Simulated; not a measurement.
# CH2LiS at 3 levels of theory: results, times and hardware

CH2LiS has 5 atoms, and is taken here with a charge of −1 and with spin multiplicity 1. A run at the CCSD(T)/def2-TZVPPD level (144 basis functions) needed 56 s, on 1 thread of an AMD EPYC (Zen 3). Every run below took under a minute.

Neighbour distances include: C–S 1.66 Å, Li–S 2.51 Å, Li–C 2.08 Å, C–H 1.12 Å. Single points, computed with an electronic-structure code. Each one ran with 1 thread of an AMD EPYC (Zen 3).

| Method | Basis | Energy (hartree) | Wall time | Notes |
| --- | --- | --- | --- | --- |
| r²SCAN-D4 | def2-SVPD (75 functions) | −444.77161 | 6.3 s | no search from other starts |
| HF | STO-3G (21 functions) | −438.93231 | 0.60 s |  |

No cost ratio is given, since the runs differ in settings. A busy host probably lengthened the run of r²SCAN-D4/def2-SVPD.

Another geometry was used too. Neighbour distances include: C–S 1.67 Å, Li–S 2.59 Å, Li–C 2.05 Å, C–H 1.11 Å. Single point, run with an electronic-structure code. Settings: def2-TZVPPD (144 functions). CCSD(T) (6 frozen orbitals) took 56 s on 1 thread of an AMD EPYC (Zen 3). Result: energy −444.44671 hartree, correlation energy −0.45401 hartree.

The CCSD(T)/def2-TZVPPD run was launched with `dft run input.yaml --threads 1 --pin off --max-ram 2610MiB --events-out events.jsonl --progress --plain --runs-dir runs`.

Times are wall-clock times, each measured once on a shared host, where other jobs can slow it. The times of the program are those of a development build of December 2026. Unless noted, its times include a search for a lower state from other starts. Results belong to these settings; their convergence is not shown here.
